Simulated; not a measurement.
How long does r²SCAN take for Sm?

The system is a crystal of composition Sm. A run at the r²SCAN level (3 atoms, 9×9×9 k mesh) finished in 2.2 min, on 4 threads of an Intel Xeon Platinum 8488C (Sapphire Rapids). Every run below took under five minutes.

Cell: 3 atoms, space group R-3m, edges of 8.996 Å, angles of 23.2°, 33.12 Å³ per atom. Single points with forces, stress and bands on a path, computed with an electronic-structure code. Settings: all-electron LAPW; a 9×9×9 k mesh; spin-polarised. Each run used 4 threads of an Intel Xeon Platinum 8488C (Sapphire Rapids).

Method  Gap (eV)  Pressure (GPa)  Net moment (μB)  Wall time
LDA     none      −0.9            19.11            37 s
PBEsol  none      1.1             19.44            78 s
r²SCAN  none      4.0             19.63            2.2 min

No ratio to LDA is drawn for r²SCAN, because of possibly different states.

The r²SCAN run was launched with:
    dft run input.yaml --threads 4 --pin off --max-ram 12288MiB --backend cpu --events-out ev --progress --plain --runs-dir out

Times are wall-clock times, each measured once on a host shared with other jobs, which makes it rough. The program was a development build of December 2026, and later builds may differ in speed. With spin, its times can include a search for a lower state. Some runs may not have reached the lowest state. Results belong to these settings; their convergence is not shown here.
